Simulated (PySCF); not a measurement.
# C3H6F2O: results and run times by method

C3H6F2O (SMILES CC(O)(F)CF) has 12 atoms, and is taken here as neutral and with spin multiplicity 3, which need not be its ground state. A run at the B2PLYP/cc-pVDZ level (114 basis functions) needed 2.2 min in PySCF, on 1 thread of an Arm Neoverse V2.

Neighbour distances include: C–F 1.37 to 1.39 Å, C–O 1.38 Å, C–C 1.51 to 1.52 Å, O–H 0.96 Å. Single points, computed with PySCF 2.14.0. Settings: cc-pVDZ (114 functions); unrestricted. Each one ran with 1 thread of an Arm Neoverse V2.

| Method | Energy (hartree) | Dipole (D) | Wall time | Notes |
| --- | --- | --- | --- | --- |
| SVWN5 | −389.66385 | 2.49 | 70 s |  |
| TPSS | −392.60706 | 2.83 | 3.8 min |  |
| r²SCAN | −392.37369 | 2.84 | 3.7 min |  |
| B3LYP | −392.55150 | 2.68 | 1.9 min |  |
| BHLYP | −392.36610 | 2.98 | 2.0 min |  |
| PBE0 | −392.14738 | 2.79 | 2.0 min |  |
| B2PLYP | −392.19930 | – | 2.2 min | 6 frozen orbitals |

With matching settings and hardware, r²SCAN took about 3.2 times as long as SVWN5, PBE0 about 1.7 times and B2PLYP about 1.9 times.

The B2PLYP run was launched with `OMP_NUM_THREADS=1 python run.py`.

Each time is the wall time of a single run on a shared host, where other jobs can slow it. The results hold for the settings shown, and need not be converged.
